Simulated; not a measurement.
# Nb2Te4: results and run times by method

Nb2Te4 has 6 atoms, and is taken here as neutral and with spin multiplicity 1. A run at the RPA@PBE/def2-TZVP level (280 basis functions) took 20 s, on 4 threads of an AMD EPYC 7B13 (Zen 3), building on an earlier run. Every run below took under a minute.

Neighbour distances: Nb–Te 2.55 to 2.73 Å, Nb–Nb 2.65 Å. Single points, computed with an electronic-structure code. Settings: no search from other starts; core potential. Hardware for each run: 4 threads of an AMD EPYC 7B13 (Zen 3).

| Method | Basis | Energy (hartree) | Correlation energy (hartree) | HOMO–LUMO gap (eV) | Wall time | Notes |
| --- | --- | --- | --- | --- | --- | --- |
| PBE-D4 | def2-TZVP (280 functions) | −1186.37130 | – | 0.76 | 6.0 s | started from an earlier run |
| r²SCAN-D4 | def2-TZVP (280 functions) | −1186.80576 | – | 1.07 | 11 s | started from an earlier run |
| HF | def2-TZVP (280 functions) | −1180.92063 | – | 6.87 | 15 s | started from an earlier run |
| PBE0 | def2-TZVPD (316 functions) | −1186.32590 | – | – | 14 s |  |
| r²SCANh-D4 | def2-TZVP (280 functions) | −1186.71448 | – | 1.72 | 16 s | started from an earlier run |
| MP2 | def2-TZVP (280 functions) | −1183.65629 | −2.73561 | – | 19 s | 16 frozen orbitals; started from an earlier run |
| RPA@PBE | def2-TZVP (280 functions) | −1184.20663 | −3.40657 | – | 20 s | 16 frozen orbitals; started from an earlier run |

No ratio to PBE-D4/def2-TZVP is drawn for the higher levels, because of different settings or a start from an earlier run.

The RPA@PBE/def2-TZVP run was launched with `dft run in.yaml --threads 4 --pin off --events-out ev --progress --plain --max-ram 4787MiB`.

Each time is the wall time of a single run on a host shared with other jobs, which makes it rough. The times of the program are those of a development build of December 2026. The results hold for the settings shown, and need not be converged.
